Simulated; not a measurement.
# What HF and r²SCAN cost for C2H8BClSi

C2H8BClSi (SMILES [SiH3]CCBCl) has 13 atoms, and is taken here as neutral and with spin multiplicity 1. A run at the r²SCAN-D4/def2-SVP level (118 basis functions) took 2.8 s, on 2 threads of an Arm Neoverse V1. Every run below took under ten seconds.

Neighbour distances include: B–Cl 1.69 Å, Si–C 1.90 Å, C–C 1.53 Å, B–C 1.58 Å. Single points, run with an electronic-structure code. Each run used 2 threads of an Arm Neoverse V1.

| Method | Basis | Energy (hartree) | Wall time | Notes |
| --- | --- | --- | --- | --- |
| r²SCAN-D4 | def2-SVP (118 functions) | −855.15759 | 2.8 s | no search from other starts |
| HF | STO-3G (41 functions) | −844.07803 | 0.20 s |  |

No ratio is drawn from the two times, since the runs differ in settings.

The r²SCAN-D4/def2-SVP run was launched with `dft run input.yaml --threads 2 --pin off --max-ram 4350MiB --events-out events.jsonl --progress --plain --runs-dir runs`.

Each time is the wall time of a single run on a host shared with other jobs, which makes it rough. The program was a development build of December 2026, and later builds may differ in speed. Unless noted, its times include a search for a lower state from other starts. The results hold for the settings shown, and need not be converged.
